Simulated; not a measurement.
# GaSiH3F at 3 levels of theory: results, times and hardware

GaSiH3F (SMILES [F][GaH][SiH2-]) has 6 atoms, and is taken here with a charge of −1 and with spin multiplicity 1. A run at the CCSD(T)/def2-SVPD level (109 basis functions) finished in 5.4 s, on 2 threads of an Intel Xeon 6975P-C (Granite Rapids). Every run below took under ten seconds.

Neighbour distances: Ga–Si 2.36 Å, Ga–F 1.84 Å, Ga–H 1.62 Å, Si–H 1.53 to 1.54 Å. Single points, run with an electronic-structure code. Each one ran with 2 threads of an Intel Xeon 6975P-C (Granite Rapids).
- PBE0 (def2-TZVPD, 164 functions; also forces): 2.0 s; energy −2315.64532 hartree, HOMO–LUMO gap 4.13 eV
- MP2 (def2-TZVPPD, 193 functions; 15 frozen orbitals): 2.2 s; energy −2314.09007 hartree, correlation energy −0.62883 hartree
- CCSD(T) (def2-SVPD, 109 functions; 15 frozen orbitals): 5.4 s; energy −2313.57221 hartree, correlation energy −0.57764 hartree

No ratio to PBE0/def2-TZVPD is drawn for MP2/def2-TZVPPD or CCSD(T)/def2-SVPD, since the runs differ in settings.

The CCSD(T)/def2-SVPD run was launched with `dft run input.yaml --threads 2 --pin off --max-ram 4350MiB --events-out events.jsonl --progress --plain --runs-dir runs`.

Each time is the wall time of a single run on a host shared with other jobs, which makes it rough. The times of the program are those of a development build of December 2026. Unless noted, its times include a search for a lower state from other starts. The results hold for the settings shown, and need not be converged.
